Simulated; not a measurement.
# What PBE and CCSD(T) cost for Al2S2

Al2S2 has 4 atoms, and is taken here with a charge of −1 and with spin multiplicity 2. A run at the CCSD(T)/def2-TZVPD level (178 basis functions) finished in 34 s, on 2 threads of an Arm Neoverse V2, building on an earlier run. Every run below took under a minute.

Neighbour distances: Al–S 2.00 to 2.29 Å. Single points, computed with an electronic-structure code. Settings: def2-TZVPD (178 functions); unrestricted; no search from other starts; started from an earlier run. Each run used 2 threads of an Arm Neoverse V2.
- PBE-D4: 4.7 s; energy −1280.82760 hartree
- r²SCAN-D4: 11 s; energy −1281.32185 hartree
- PBE0-D4: 7.0 s; energy −1280.92818 hartree
- CCSD(T) (20 frozen orbitals): 34 s; energy −1279.59653 hartree, correlation energy −0.53042 hartree

No ratio to PBE-D4 is drawn for r²SCAN-D4, PBE0-D4 or CCSD(T), because of different settings or a start from an earlier run. The highest filled level lies above zero in at least one run, where the extra charge is then held only by the finite basis.

The CCSD(T) run was launched with `dft run in.yaml --threads 2 --pin off --events-out ev --progress --plain --max-ram 4352MiB`.

Each time is the wall time of a single run on a host shared with other jobs, which makes it rough. The program was a development build of December 2026, and later builds may differ in speed. The results hold for the settings shown, and need not be converged.
